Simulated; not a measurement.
# What PBE and RPA@PBE cost for C4H4O10V

C4H4O10V has 19 atoms, and is taken here as neutral and with spin multiplicity 2. A run at the RPA@PBE/def2-TZVP level (503 basis functions) took 7.0 s, on one NVIDIA H100 GPU and 2 threads of an AMD EPYC 7R13 (Zen 3), building on an earlier run. Every run below took under ten seconds.

Neighbour distances include: V–O 1.84 to 2.16 Å, V–C 2.79 to 2.81 Å, C–O 1.20 to 1.35 Å, C–C 1.58 Å. Single points, computed with an electronic-structure code. Settings: def2-TZVP (503 functions); unrestricted; no search from other starts; started from an earlier run. Each run used one NVIDIA H100 GPU and 2 threads of an AMD EPYC 7R13 (Zen 3).

| Method | Energy (hartree) | Correlation energy (hartree) | Dipole (D) | Wall time | Notes |
| --- | --- | --- | --- | --- | --- |
| PBE-D4 | −1850.57889 | – | 6.02 | 3.5 s | density fitting; also forces |
| r²SCAN-D4 | −1851.25866 | – | – | 4.2 s | density fitting |
| PBE0-D4 | −1850.51222 | – | – | 3.6 s | density fitting |
| MP2 | −1849.20916 | −3.37950 | – | 4.9 s | 19 frozen orbitals |
| RPA@PBE | −1850.64190 | −5.12235 | – | 7.0 s | 19 frozen orbitals |

No ratio to PBE-D4 is drawn for the higher levels, since the runs differ in settings.

The RPA@PBE run was launched with `dft run in.yaml --threads 2 --pin off --events-out ev --progress --plain --max-ram 31744MiB --backend cuda --devices 0, --max-vram 18GiB`.

Times are wall-clock times, each measured once on a shared host, where other jobs can slow it. Other jobs may have used the GPU too. The times of the program are those of a development build of December 2026. The results hold for the settings shown, and need not be converged.
